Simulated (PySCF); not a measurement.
# What OPBE and ωB97X cost for BNH4F

BNH4F (SMILES N[BH2-]F) has 7 atoms, and is taken here with a charge of −1 and with spin multiplicity 1. A run at the ωB97X-D3(BJ)/ma-def2-TZVP level (129 basis functions) needed 2.6 s in PySCF, on 1 thread of an Arm Neoverse V1.

Neighbour distances: B–F 1.48 Å, B–N 1.53 Å, N–H 1.02 Å, B–H 1.26 Å. Single points, run with PySCF 2.14.0 (with in-house routines). Settings: ma-def2-TZVP (129 functions); density fitting. Hardware for each run: 1 thread of an Arm Neoverse V1.
- OPBE: 5.3 s; energy −181.92367 hartree, HOMO–LUMO gap 2.94 eV
- HF: 0.68 s; energy −181.04345 hartree, HOMO–LUMO gap 9.25 eV
- ωB97X-D3(BJ): 2.6 s; energy −182.07773 hartree, HOMO–LUMO gap 8.25 eV

No ratio to OPBE is drawn for ωB97X-D3(BJ), because of a very short run.

Times are wall-clock times, each measured once on a shared host, where other jobs can slow it. Results belong to these settings; their convergence is not shown here.
